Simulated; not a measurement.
# Li20 at 8 levels of theory: results, times and hardware

Li20 has 20 atoms, and is taken here as neutral and with spin multiplicity 3, which need not be its ground state. A run at the MP2/def2-TZVP level (280 basis functions) needed 71 s, on 4 threads of an Arm Neoverse N1, building on an earlier run. Every run below took under five minutes.

Neighbour distances: Li–Li 2.78 to 3.18 Å. Single points, run with an electronic-structure code. Settings: unrestricted; no search from other starts. Each run used 4 threads of an Arm Neoverse N1.

| Method | Basis | Energy (hartree) | Correlation energy (hartree) | Wall time | Notes |
| --- | --- | --- | --- | --- | --- |
| PBE | def2-TZVP (280 functions) | −150.04545 | – | 28 s | started from an earlier run |
| B97M-V | def2-TZVP (280 functions) | −150.98601 | – | 2.0 min | started from an earlier run |
| r²SCAN | def2-TZVP (280 functions) | −150.37395 | – | 3.4 min | started from an earlier run |
| HF | 6-31G (180 functions) | −148.94609 | – | 28 s |  |
| B3LYP | 6-31G (180 functions) | −150.51369 | – | 64 s |  |
| BHLYP | def2-TZVP (280 functions) | −150.33829 | – | 1.8 min | started from an earlier run |
| PBE0 | def2-TZVP (280 functions) | −150.11550 | – | 1.7 min | started from an earlier run |
| MP2 | def2-TZVP (280 functions) | −149.83704 | −0.86188 | 71 s | no frozen orbitals; started from an earlier run |

With matching settings and hardware, B3LYP/6-31G took about 2.3 times as long as HF/6-31G. No ratio to HF/6-31G is drawn for BHLYP/def2-TZVP, PBE0/def2-TZVP or MP2/def2-TZVP, since the runs differ in settings. ⟨S²⟩ of the unrestricted determinant reaches 5.08, against 2.00 for a pure spin state.

The MP2/def2-TZVP run was launched with `dft run in.yaml --threads 4 --pin off --events-out ev --progress --plain --max-ram 8704MiB`.

Times are wall-clock times, each measured once on a host shared with other jobs, which makes it rough. The times of the program are those of a development build of December 2026. The results hold for the settings shown, and need not be converged.
